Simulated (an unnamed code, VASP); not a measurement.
# What PBE and PBE0 cost for Ge30P

The system is a supercell of composition Ge30P with a charge of −1 per cell. A run at the PBE0 level (31 atoms, 1×1×1 k mesh) finished in 5.9 min in VASP, with 4 MPI ranks on an Intel Xeon Platinum 8488C (Sapphire Rapids).

Cell: 31 atoms, edges of 9.824 Å, angles of 109.5°, 23.55 Å³ per atom. Single points with forces and stress, computed with VASP 6.6.1. Settings: plane waves to 410 eV with PAW (Ge_d, P); a 1×1×1 k mesh; no spin polarisation.

| Method | Largest force (eV/Å) | Wall time | Hardware | Notes |
| --- | --- | --- | --- | --- |
| PBE | 0.015 | 4.8 min | 1 MPI rank, Intel Xeon |  |
| PBE0 | 0.201 | 5.9 min | 4 MPI ranks, Intel Xeon Platinum 8488C (Sapphire Rapids) | PRECFOCK = Fast |

No ratio is drawn from the two times, since the runs differ in hardware and settings. The time of PBE0 includes a first step with PBE, which took 53 s.

Cell: 31 atoms, edges of 9.824 Å, angles of 109.5°, 23.55 Å³ per atom. Its atoms' positions may differ from those above. Single points with forces, computed with the unnamed code. Settings: no spin polarisation. Each one ran with 8 threads of an Arm Neoverse V1.

| Method | Basis | k mesh | Gap (eV) | Largest force (eV/Å) |
| --- | --- | --- | --- | --- |
| PBE | PAW (an earlier set), 420 eV | 2×2×2 shifted | none | 0.683 |
| r²SCAN | PAW (an earlier set), 500 eV | 1×1×1 shifted | 0.14 | 0.312 |

Each step of the PBE0 run was launched with `mpirun -np 4 vasp_gam > vasp.out`.

Each time is the wall time of a single run on a host shared with other jobs, which makes it rough. The unnamed code was a development build of December 2026. Gaps lie between the cell's highest filled and lowest empty level on the k mesh. The 1×1×1 mesh is coarse, and a denser one would cost more. Results belong to these settings; their convergence is not shown here.
